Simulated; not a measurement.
# How long does r²SCAN take for C6H6Cl2?

C6H6Cl2 (SMILES C=CC(=C)C(Cl)=CCl) has 14 atoms, and is taken here as neutral and with spin multiplicity 1. A run at the r²SCAN-D4/def2-SVP level (150 basis functions) took 2.1 s, on 4 threads of an Arm Neoverse V1.

Neighbour distances: C–Cl 1.71 to 1.73 Å, C–C 1.33 to 1.47 Å, C–H 1.08 Å. Single points, computed with an electronic-structure code. Each run used 4 threads of an Arm Neoverse V1.

| Method | Basis | Energy (hartree) | Wall time | Notes |
| --- | --- | --- | --- | --- |
| r²SCAN-D4 | def2-SVP (150 functions) | −1151.92360 | 2.1 s | no search from other starts |
| HF | STO-3G (54 functions) | −1136.95245 | 0.22 s |  |

No ratio is drawn from the two times, since the runs differ in settings.

The r²SCAN-D4/def2-SVP run was launched with `dft run input.yaml --threads 4 --pin off --max-ram 7830MiB --events-out events.jsonl --progress --plain --runs-dir runs`.

Each time is the wall time of a single run on a shared host, where other jobs can slow it. The times of the program are those of a development build of December 2026. Unless noted, its times include a search for a lower state from other starts. Results belong to these settings; their convergence is not shown here.
